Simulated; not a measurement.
# What PBE and HSE06 cost for Mo33S64

The system is a supercell of composition Mo33S64. A run at the HSE06 level (97 atoms, 1×1×1 shifted k mesh) finished in 27 s, on one NVIDIA H100 GPU and 4 threads of an AMD EPYC 7R13 (Zen 3), building on an earlier run. Every run below took under a minute.

Cell: 97 atoms, edges of 12.489, 12.489 and 12.083 Å, angles of 90°, 90° and 120°, 16.83 Å³ per atom. Single points with forces, run with an electronic-structure code. Settings: a 1×1×1 shifted k mesh; no spin polarisation. Hardware for each run: one NVIDIA H100 GPU and 4 threads of an AMD EPYC 7R13 (Zen 3).

| Method | Basis | Gap (eV) | Largest force (eV/Å) | Wall time | Notes |
| --- | --- | --- | --- | --- | --- |
| PBE | PAW (an earlier set), 420 eV | 0.39 | 0.019 | 2.4 s | started from an earlier run |
| r²SCAN | PAW (an earlier set), 500 eV | 0.47 | 0.240 | 3.4 s |  |
| HSE06 | PAW (an earlier set), 420 eV | 0.85 | 0.576 | 27 s | started from an earlier run; also populations and analysis of states |

No ratio to PBE is drawn for r²SCAN or HSE06, since the runs differ in settings. The gap is 0.46 eV wider with HSE06 than with PBE.

Times are wall-clock times, each measured once on a shared host, where other jobs can slow it. Other jobs may have used the GPU too. The times of the program are those of a development build of December 2026. Gaps lie between the cell's highest filled and lowest empty level on the k mesh. Results belong to these settings; their convergence is not shown here.
